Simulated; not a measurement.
# Timings for LiGeNH2O: HF and r²SCAN

LiGeNH2O (SMILES [NH]=[Ge]1[Li-][OH+]1) has 6 atoms, and is taken here as neutral and with spin multiplicity 1. A run at the r²SCAN-D4/def2-SVP level (79 basis functions) needed 3.6 s, on 2 threads of an Intel Xeon at 2.5 GHz (Skylake/Cascade Lake). Every run below took under ten seconds.

Neighbour distances include: Ge–O 2.16 Å, Ge–N 1.68 Å, Li–Ge 2.64 Å, Li–O 1.63 Å. Single points, run with an electronic-structure code. Each one ran with 2 threads of an Intel Xeon at 2.5 GHz (Skylake/Cascade Lake).
- r²SCAN-D4 (def2-SVP, 79 functions; no search from other starts): 3.6 s; energy −2215.28927 hartree, HOMO–LUMO gap 3.45 eV
- HF (STO-3G, 35 functions): 0.91 s; energy −2187.81215 hartree

No cost ratio is given, since the runs differ in settings.

The r²SCAN-D4/def2-SVP run was launched with `dft run input.yaml --threads 2 --pin off --max-ram 4350MiB --events-out events.jsonl --progress --plain --runs-dir runs`.

Each time is the wall time of a single run on a host shared with other jobs, which makes it rough. The times of the program are those of a development build of December 2026. Unless noted, its times include a search for a lower state from other starts. The results hold for the settings shown, and need not be converged.
